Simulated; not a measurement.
C7H14: results and run times by method

C7H14 (SMILES CC1CCCC1C) has 21 atoms, and is taken here as neutral and with spin multiplicity 3, which need not be its ground state. A run at the MP2/aug-pcseg-2 level (644 basis functions) needed 87 s, on one NVIDIA H100 GPU and 2 threads of an AMD EPYC 7R13 (Zen 3). Every run below took under five minutes.

Neighbour distances: C–C 1.52 to 1.54 Å, C–H 1.09 to 1.10 Å. Single point with forces, run with an electronic-structure code. Settings: aug-pcseg-2 (644 functions); restricted open-shell. MP2 (7 frozen orbitals) took 87 s on one NVIDIA H100 GPU and 2 threads of an AMD EPYC 7R13 (Zen 3). Result: energy −274.23836 hartree, correlation energy −1.20669 hartree.

Another geometry was used too. Neighbour distances: C–C 1.52 to 1.55 Å, C–H 1.09 to 1.10 Å. Single point with forces, computed with an electronic-structure code. Settings: def2-TZVP (301 functions); unrestricted. B3LYP-D4 took 2.8 min on 4 threads of an Arm Neoverse N1. Result: energy −275.01669 hartree, dipole 0.03 D.

The MP2/aug-pcseg-2 run was launched with:
    dft run in.yaml --threads 2 --pin off --events-out ev --progress --plain --max-ram 32768MiB --backend cuda --devices 0, --max-vram 18GiB

Each time is the wall time of a single run on a host shared with other jobs, which makes it rough. Other jobs may have used the GPU too. The program was a development build of December 2026, and later builds may differ in speed. Unless noted, its times include a search for a lower state from other starts. Results belong to these settings; their convergence is not shown here.
